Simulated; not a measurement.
How long does r²SCAN take for CH7GeSi?

CH7GeSi has 10 atoms, and is taken here with a charge of −1 and with spin multiplicity 1. A run at the r²SCAN-D4/def2-SVPD level (138 basis functions) needed 2.9 s, on 2 threads of an Arm Neoverse V1.

Neighbour distances: Ge–Si 2.40 Å, Si–H 1.50 Å, C–H 1.08 Å. No bond of normal length joins CH4, GeSiH, H and H, which come within 2.09 Å. Single points, run with an electronic-structure code. Hardware for each run: 2 threads of an Arm Neoverse V1.

Method     Basis                      Energy (hartree)  Wall time  Notes
r²SCAN-D4  def2-SVPD (138 functions)  −2408.27949       2.9 s      no search from other starts
HF         STO-3G (39 functions)      −2378.41423       0.18 s

No cost ratio is given, since the runs differ in settings.

The r²SCAN-D4/def2-SVPD run was launched with:
    dft run input.yaml --threads 2 --pin off --max-ram 4350MiB --events-out events.jsonl --progress --plain --runs-dir runs

Each time is the wall time of a single run on a shared host, where other jobs can slow it. The program was a development build of December 2026, and later builds may differ in speed. Unless noted, its times include a search for a lower state from other starts. The results hold for the settings shown, and need not be converged.
